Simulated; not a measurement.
# SnF3: results and run times by method

The system is a crystal of composition SnF3. A run at the r²SCAN level (8 atoms, 6×6×8 k mesh) took 36 s, on 1 thread of an Intel Xeon at 2.7 GHz. Every run below took under five minutes.

Starting cell: 8 atoms, space group P4/mbm, edges of 6.121, 6.121 and 4.325 Å, angles of 90°, 20.26 Å³ per atom. Relaxation of cell and atoms, run with an electronic-structure code. Settings: plane waves to 420 eV with PAW; a 6×6×8 k mesh; no spin polarisation. PBE took 2.3 min on 1 thread of an Intel Xeon at 2.7 GHz. Result: relaxed volume 20.22 Å³/atom, no gap.

Another cell: 8 atoms, space group Pm-3m, edges of 6.115, 6.115 and 4.325 Å, angles of 90°, 20.22 Å³ per atom. Single point with forces and stress, computed with an electronic-structure code. Settings: plane waves to 500 eV with PAW; a 6×6×8 k mesh; no spin polarisation. r²SCAN took 36 s on 1 thread of an Intel Xeon at 2.7 GHz. Result: no gap, pressure −2.9 GPa.

The r²SCAN run was launched with `dft run input.yaml --threads 1 --pin off --max-ram 2560MiB --backend cpu --events-out ev --progress --plain --runs-dir out`.

Each time is the wall time of a single run on a shared host, where other jobs can slow it. The times of the program are those of a development build of December 2026. Results belong to these settings; their convergence is not shown here.
